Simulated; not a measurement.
# C28H28CrN4 at 5 levels of theory: results, times and hardware

C28H28CrN4 has 61 atoms, and is taken here with a charge of +1 and with spin multiplicity 6, which need not be its ground state. A run at the HSE06-D4/def2-SVP level (619 basis functions) needed 14 s, on one NVIDIA H100 GPU and 2 threads of an AMD EPYC 7R13 (Zen 3), building on an earlier run. Every run below took under a minute.

Neighbour distances: Cr–N 2.03 Å, C–N 1.37 Å, C–C 1.38 to 1.49 Å, C–H 1.09 to 1.10 Å. Single points, run with an electronic-structure code. Settings: def2-SVP (619 functions); unrestricted; no search from other starts; density fitting; started from an earlier run. Each run used one NVIDIA H100 GPU and 2 threads of an AMD EPYC 7R13 (Zen 3).

| Method | Energy (hartree) | Wall time |
| --- | --- | --- |
| PBE-D4 | −2344.47882 | 7.5 s |
| r²SCAN-D4 | −2345.52215 | 9.1 s |
| BHLYP-D4 | −2345.50665 | 9.1 s |
| HSE06-D4 | −2344.52720 | 14 s |
| ωB97X-V | −2345.75247 | 18 s |

No ratio to PBE-D4 is drawn for the higher levels, because of a start from an earlier run. ⟨S²⟩ of the unrestricted determinant reaches 8.93, against 8.75 for a pure spin state.

The HSE06-D4 run was launched with `dft run in.yaml --threads 2 --pin off --events-out ev --progress --plain --max-ram 22528MiB --backend cuda --devices 0, --max-vram 18GiB`.

Times are wall-clock times, each measured once on a host shared with other jobs, which makes it rough. Other jobs may have used the GPU too. The times of the program are those of a development build of December 2026. Results belong to these settings; their convergence is not shown here.
